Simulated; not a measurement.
# Timings for CH6BNS: HF and r²SCAN

CH6BNS (SMILES NBCS) has 10 atoms, and is taken here as neutral and with spin multiplicity 1. A run at the r²SCAN-D4/def2-SVP level (90 basis functions) finished in 2.3 s, on 2 threads of an Intel Xeon at 2.5 GHz (Skylake/Cascade Lake). Every run below took under ten seconds.

Neighbour distances include: C–S 1.84 Å, B–N 1.38 Å, B–C 1.59 Å, S–H 1.33 Å. Single points, run with an electronic-structure code. Each run used 2 threads of an Intel Xeon at 2.5 GHz (Skylake/Cascade Lake).

| Method | Basis | Energy (hartree) | Wall time | Notes |
| --- | --- | --- | --- | --- |
| r²SCAN-D4 | def2-SVP (90 functions) | −519.23452 | 2.3 s | no search from other starts |
| HF | STO-3G (30 functions) | −512.22726 | 0.27 s |  |

No ratio is drawn from the two times, since the runs differ in settings.

The r²SCAN-D4/def2-SVP run was launched with `dft run input.yaml --threads 2 --pin off --max-ram 4350MiB --events-out events.jsonl --progress --plain --runs-dir runs`.

Each time is the wall time of a single run on a shared host, where other jobs can slow it. The times of the program are those of a development build of December 2026. Unless noted, its times include a search for a lower state from other starts. Results belong to these settings; their convergence is not shown here.
